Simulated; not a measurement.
# How long does CCSD(T) take for C4H7K?

C4H7K has 12 atoms, and is taken here as neutral and with spin multiplicity 1. A run at the CCSD(T)/def2-SVP level (115 basis functions) took 16 s, on 2 threads of an Arm Neoverse V2. Every run below took under a minute.

Neighbour distances: K–C 2.77 to 3.18 Å, C–C 1.39 to 1.50 Å, K–H 2.64 Å, C–H 1.09 to 1.12 Å. Single points, run with an electronic-structure code. Each run used 2 threads of an Arm Neoverse V2.

| Method | Basis | Energy (hartree) | Correlation energy (hartree) | HOMO–LUMO gap (eV) | Dipole (D) | Wall time | Notes |
| --- | --- | --- | --- | --- | --- | --- | --- |
| PBE0 | def2-TZVPD (247 functions) | −756.21649 | – | 2.43 | 7.79 | 11 s | also forces |
| MP2 | def2-TZVPP (255 functions) | −755.56932 | −0.86377 | – | – | 8.1 s | 9 frozen orbitals |
| CCSD(T) | def2-SVP (115 functions) | −755.15299 | −0.69379 | – | – | 16 s | 9 frozen orbitals |

No ratio to PBE0/def2-TZVPD is drawn for MP2/def2-TZVPP or CCSD(T)/def2-SVP, since the runs differ in settings.

The CCSD(T)/def2-SVP run was launched with `dft run input.yaml --threads 2 --pin off --max-ram 4350MiB --events-out events.jsonl --progress --plain --runs-dir runs`.

Each time is the wall time of a single run on a host shared with other jobs, which makes it rough. The program was a development build of December 2026, and later builds may differ in speed. Unless noted, its times include a search for a lower state from other starts. The results hold for the settings shown, and need not be converged.
